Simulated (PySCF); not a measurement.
# How long does HSE06 take for C4H9NO?

C4H9NO (SMILES C1CNCOC1) has 15 atoms, and is taken here as neutral and with spin multiplicity 1. An NMR calculation at the HSE06/pcSseg-1 level (147 basis functions) needed 36 s in PySCF, on 1 thread of an Intel Xeon at 2.8 GHz. Every run below took under a minute.

Neighbour distances include: C–O 1.39 to 1.41 Å, C–N 1.44 to 1.45 Å, C–C 1.52 Å, N–H 1.02 Å. NMR calculations, run with PySCF 2.14.0 (with in-house routines). Settings: pcSseg-1 (147 functions); density fitting. Each one ran with 1 thread of an Intel Xeon at 2.8 GHz.
- HSE06: 36 s; mean C shielding 126.7 ppm, mean H shielding 28.58 ppm, HOMO–LUMO gap 7.24 eV
- PBE0: 18 s; mean C shielding 127.6 ppm, mean H shielding 28.58 ppm, HOMO–LUMO gap 8.02 eV

Times are wall-clock times, each measured once on a shared host, where other jobs can slow it. Results belong to these settings; their convergence is not shown here.
